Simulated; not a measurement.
What PBE and HSE06 cost for CaGa11O17

The system is a supercell of composition CaGa11O17 with a charge of −1 per cell. A run at the HSE06 level (29 atoms, 1×1×1 shifted k mesh) finished in 9.8 s, on 8 threads of an AMD EPYC 9R45 (Zen 5), building on an earlier run.

Cell: 29 atoms, edges of 9.250, 5.877 and 6.416 Å, angles of 103.3°, 103.9° and 90°, 11.34 Å³ per atom. Single points with forces, computed with an electronic-structure code. Settings: a 1×1×1 shifted k mesh; no spin polarisation. Hardware for each run: 8 threads of an AMD EPYC 9R45 (Zen 5).

Method  Basis                         Gap (eV)  Largest force (eV/Å)  Wall time  Notes
PBE     PAW (an earlier set), 550 eV  3.33      0.011                 1.5 s
r²SCAN  PAW (an earlier set), 500 eV  3.76      0.344                 1.9 s
HSE06   PAW (an earlier set), 420 eV  4.59      0.444                 9.8 s      started from an earlier run; also populations and analysis of states

No ratio to PBE is drawn for r²SCAN or HSE06, since the runs differ in settings. At one k point in this cell, the results of HSE06 may be off.

The HSE06 run was launched with:
    dft run input.yaml --threads 8 --pin off --max-ram 18841MiB --backend cpu --events-out ev --progress --plain --runs-dir out

Times are wall-clock times, each measured once on a shared host, where other jobs can slow it. The program was a development build of December 2026, and later builds may differ in speed. Gaps lie between the cell's highest filled and lowest empty level on the k mesh. The 1×1×1 mesh is coarse, and a denser one would cost more. Results belong to these settings; their convergence is not shown here.
